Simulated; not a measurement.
# Timings for C48H34: PBE, B3LYP and more

C48H34 has 82 atoms, and is taken here with a charge of −1 and with spin multiplicity 2. A run at the B3LYP-D4/def2-SVP level (842 basis functions) finished in 16 s, on one NVIDIA H100 GPU and 4 threads of an AMD EPYC 7R13 (Zen 3), building on an earlier run. Every run below took under a minute.

Neighbour distances: C–C 1.40 to 1.48 Å, C–H 1.10 Å. Single points, computed with an electronic-structure code. Settings: def2-SVP (842 functions); unrestricted; no search from other starts; density fitting. Hardware for each run: one NVIDIA H100 GPU and 4 threads of an AMD EPYC 7R13 (Zen 3).

| Method | Energy (hartree) | Wall time | Notes |
| --- | --- | --- | --- |
| PBE-D4 | −1846.14782 | 18 s | started from an earlier run |
| B3LYP-D4 | −1848.56593 | 16 s | started from an earlier run |
| PBE0-D4 | −1846.30139 | 26 s |  |

No ratio to PBE-D4 is drawn for B3LYP-D4 or PBE0-D4, because of different settings or a start from an earlier run.

The B3LYP-D4 run was launched with `dft run in.yaml --threads 4 --pin off --events-out ev --progress --plain --max-ram 66560MiB --backend cuda --devices 0, --max-vram 37GiB`.

Times are wall-clock times, each measured once on a host shared with other jobs, which makes it rough. Other jobs may have used the GPU too. The program was a development build of December 2026, and later builds may differ in speed. Results belong to these settings; their convergence is not shown here.
